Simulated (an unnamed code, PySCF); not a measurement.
# What PBE and CCSDTQ cost for GeHBr

GeHBr has 3 atoms, and is taken here as neutral and with spin multiplicity 3, which need not be its ground state. A run at the CCSDTQ/cc-pVDZ level (59 basis functions) finished in 66 s in the unnamed code, on one NVIDIA H100 GPU and 2 threads of an AMD EPYC 7R13 (Zen 3).

Neighbour distances: Ge–Br 2.34 Å, Ge–H 1.60 Å. Single points, run with the unnamed code. Settings: unrestricted.

| Method | Basis | Energy (hartree) | Correlation energy (hartree) | Dipole (D) | Wall time | Hardware | Notes |
| --- | --- | --- | --- | --- | --- | --- | --- |
| LDA | cc-pVDZ (59 functions) | −4644.91338 | – | – | 2.3 s | 1 thread, AMD EPYC 7R13 (Zen 3) |  |
| PBE | cc-pVDZ (59 functions) | −4650.94698 | – | – | 4.1 s | 1 thread, AMD EPYC 7R13 (Zen 3) |  |
| r²SCAN | cc-pVDZ (59 functions) | −4651.62421 | – | 1.48 | 4.6 s | 1 thread, AMD EPYC 7R13 (Zen 3) | also forces |
| HF | cc-pVDZ (59 functions) | −4648.27228 | – | – | 1.5 s | 1 thread, AMD EPYC 7R13 (Zen 3) |  |
| B3LYP | cc-pVDZ (59 functions) | −4651.72190 | – | – | 2.7 s | 1 thread, AMD EPYC 7R13 (Zen 3) |  |
| PBE0 | cc-pVDZ (59 functions) | −4651.08865 | – | 1.59 | 3.3 s | 1 thread, AMD EPYC 7R13 (Zen 3) | also forces |
| ωB97M-V | cc-pVDZ (59 functions) | −4651.38333 | – | 1.77 | 11 s | 1 thread, AMD EPYC 7R13 (Zen 3) | also forces |
| B2PLYP | cc-pVDZ (59 functions) | −4650.79322 | – | – | 2.9 s | 1 thread, AMD EPYC 7R13 (Zen 3) | 28 frozen orbitals |
| RPA@PBE | cc-pVDZ (59 functions) | −4648.56150 | −0.32772 | – | 5.0 s | 1 thread, AMD EPYC 7R13 (Zen 3) | 28 frozen orbitals |
| CCSD(T) | cc-pVDZ (59 functions) | −4648.47781 | −0.20552 | – | 7.0 s | 1 thread, AMD EPYC 7R13 (Zen 3) | 28 frozen orbitals; also forces |
| CCSD(T) | cc-pVTZ (100 functions) | −4648.69914 | −0.27577 | – | 31 s | 1 thread, AMD EPYC 7R13 (Zen 3) | 28 frozen orbitals; also forces |
| CCSDT(Q) | cc-pVDZ (59 functions) | −4648.47920 | −0.20691 | – | 18 s | 1 thread, AMD EPYC 7R13 (Zen 3) | 28 frozen orbitals |
| CCSDTQ | cc-pVDZ (59 functions) | −4648.47915 | −0.20686 | – | 66 s | 1 × NVIDIA H100 + 2 threads, AMD EPYC 7R13 (Zen 3) | 28 frozen orbitals |

No ratio to PBE/cc-pVDZ is drawn for the higher levels, because of different hardware or settings or searches for a lower state. CCSDTQ/cc-pVDZ lies 1.34 millihartree below CCSD(T)/cc-pVDZ.

Neighbour distances: Ge–Br 2.34 Å, Ge–H 1.60 Å. Single points, run with PySCF 2.14.0. Settings: STO-6G (37 functions); unrestricted. Each one ran with 1 thread of an Arm Neoverse V1.

| Method | Energy (hartree) | Correlation energy (hartree) | Dipole (D) | Notes |
| --- | --- | --- | --- | --- |
| PBE | −4626.37743 | – | 0.74 |  |
| r²SCAN | −4627.36827 | – | 1.19 |  |
| PBE0 | −4626.72814 | – | 1.62 |  |
| B2PLYP | −4626.47693 | – | – | 18 frozen orbitals |
| MP2 | −4624.46572 | −0.02432 | – | 18 frozen orbitals |
| CISD | −4624.47865 | −0.03725 | – | 18 frozen orbitals |
| CCSD(T) | −4624.47977 | −0.03837 | – | 18 frozen orbitals |
| CCSDT | −4624.48009 | −0.03869 | – | 18 frozen orbitals |

CCSDT lies 0.32 millihartree below CCSD(T).

The CCSDTQ/cc-pVDZ run was launched with `dft run in.yaml --threads 2 --pin off --events-out ev --progress --plain --max-ram 24576MiB --backend cuda --devices 0, --max-vram 18GiB`.

Times are wall-clock times, each measured once on a host shared with other jobs, which makes it rough. Other jobs may have used the GPU too. The times of the unnamed code are those of a development build of December 2026. Unless noted, its times include a search for a lower state from other starts. Results belong to these settings; their convergence is not shown here.
